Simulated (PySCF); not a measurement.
BiN5H10 at 4 levels of theory: results, times and hardware

BiN5H10 has 16 atoms, and is taken here as neutral and with spin multiplicity 1. A run at the B3LYP level (146 basis functions) needed 7.3 s in PySCF, on 4 threads of an Arm Neoverse V2, building on an earlier run. Every run below took under a minute.

Neighbour distances: Bi–N 2.20 to 2.26 Å, N–H 1.04 Å. Single points with forces, computed with PySCF 2.14.0. Settings: Bi def2-SVP with ECP60, N def2-SVP, H def2-SVP (146 functions); density fitting; started from an earlier run. Each one ran with 4 threads of an Arm Neoverse V2.

Method     Energy (hartree)  HOMO–LUMO gap (eV)  Dipole (D)  Wall time
M06-L      −494.18661        2.53                1.43        13 s
r²SCAN     −494.02683        2.55                1.42        13 s
B3LYP      −494.14769        3.71                1.42        7.3 s
CAM-B3LYP  −493.90120        6.38                1.49        9.5 s

No ratio to M06-L is drawn for B3LYP or CAM-B3LYP, because of a start from an earlier run.

The B3LYP run was launched with:
    OMP_NUM_THREADS=4 python run.py

Times are wall-clock times, each measured once on a shared host, where other jobs can slow it. Results belong to these settings; their convergence is not shown here.
